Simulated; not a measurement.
# What PBE and r²SCAN cost for Ni3Cu2

The system is a crystal of composition Ni3Cu2. A run at the r²SCAN level (5 atoms, 20×20×20 k mesh) took 11 min, on 4 threads of an Arm Neoverse V1.

Cell: 5 atoms, space group I4/mmm, edges of 9.082 Å, angles of 164.1°, 164.1° and 22.6°, 11.28 Å³ per atom. Single points with forces, stress and populations, computed with an electronic-structure code. Settings: spin-polarised.

| Method | Basis | k mesh | Gap (eV) | Pressure (GPa) | Largest force (eV/Å) | Net moment (μB) | Wall time | Hardware | Notes |
| --- | --- | --- | --- | --- | --- | --- | --- | --- | --- |
| PBE | PAW, 420 eV | 10×10×10 | none | 0.1 | 0.005 | 1.65 | 36 s | 4 threads, Intel Xeon Platinum 8175M (Skylake) |  |
| PBEsol | PAW, 420 eV | 20×20×20 | none | −9.1 | 0.041 | 1.54 | 6.7 min | 4 threads, Intel Xeon Platinum 8175M (Skylake) | also bands on a path, DOS, Bader charges and fields on a grid |
| r²SCAN | PAW, 500 eV | 20×20×20 | none | −6.9 | 0.046 | 1.93 | 11 min | 4 threads, Arm Neoverse V1 | also bands on a path, DOS, Bader charges and fields on a grid |

No ratio to PBE is drawn for r²SCAN, since the runs differ in hardware and settings.

The r²SCAN run was launched with `dft run input.yaml --threads 4 --pin off --max-ram 8192MiB --backend cpu --events-out ev --progress --plain --runs-dir out`.

Times are wall-clock times, each measured once on a shared host, where other jobs can slow it. The times of the program are those of a development build of December 2026. With spin, its times can include a search for a lower state. Some runs may not have reached the lowest state. The results hold for the settings shown, and need not be converged.
